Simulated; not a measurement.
# CsCaF3 at 2 levels of theory: results, times and hardware

The system is a crystal of composition CsCaF3. A relaxation of cell and atoms at the r²SCAN+rVV10 level (10 atoms, 4×4×4 k mesh) needed 68 s, on 4 threads of an Arm Neoverse V1.

Starting cell: 10 atoms, space group R-3, edges of 7.198 Å, angles of 51.2°, 20.91 Å³ per atom. Relaxation of cell and atoms, computed with an electronic-structure code. Settings: plane waves to 500 eV with PAW; a 4×4×4 k mesh; no spin polarisation. r²SCAN+rVV10 took 68 s on 4 threads of an Arm Neoverse V1. Result: relaxed volume 20.72 Å³/atom, gap 6.82 eV.

Starting cell: 10 atoms, space group R-3, edges of 6.737 Å, angles of 54.7°, 18.93 Å³ per atom. Relaxation of cell and atoms, run with an electronic-structure code. Settings: plane waves to 420 eV with PAW; a 3×3×3 k mesh; no spin polarisation. PBE took 43 s on 1 thread of a virtual AMD Turin (Zen 5). Result: relaxed volume 22.14 Å³/atom, gap 6.16 eV.

The r²SCAN+rVV10 run was launched with `dft run input.yaml --threads 4 --pin off --max-ram 4608MiB --backend cpu --events-out ev --progress --plain --runs-dir out`.

Times are wall-clock times, each measured once on a shared host, where other jobs can slow it. The program was a development build of December 2026, and later builds may differ in speed. Gaps are read on the k mesh, which can miss the band edges. Results belong to these settings; their convergence is not shown here.
